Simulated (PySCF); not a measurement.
# Timings for CH5InO: PBE0 and MP2

CH5InO (SMILES O[CH2][InH2]) has 8 atoms, and is taken here as neutral and with spin multiplicity 1. A run at the MP2/def2-TZVP level (142 basis functions) took 5.4 s in PySCF, on 1 thread of an Intel Xeon at 2.5 GHz (Skylake/Cascade Lake). Every run below took under a minute.

Neighbour distances include: In–C 2.27 Å, C–O 1.42 Å, In–H 1.76 to 1.77 Å, O–H 0.97 Å. The geometry need not be a minimum. Single points, computed with PySCF 2.14.0. Settings: density fitting; core potential. Hardware for each run: 1 thread of an Intel Xeon at 2.5 GHz (Skylake/Cascade Lake).

| Method | Basis | Energy (hartree) | Correlation energy (hartree) | HOMO–LUMO gap (eV) | Dipole (D) | Wall time | Notes |
| --- | --- | --- | --- | --- | --- | --- | --- |
| PBE0-D3(BJ) | SBKJC (57 functions) | −213.64606 | – | 4.92 | 2.02 | 13 s |  |
| MP2 | def2-TZVP (142 functions) | −305.53099 | −0.69744 | – | – | 5.4 s | 6 frozen orbitals |

No ratio is drawn from the two times, since the runs differ in settings.

The MP2/def2-TZVP run was launched with `OMP_NUM_THREADS=1 python job.py`.

Times are wall-clock times, each measured once on a shared host, where other jobs can slow it. The results hold for the settings shown, and need not be converged.
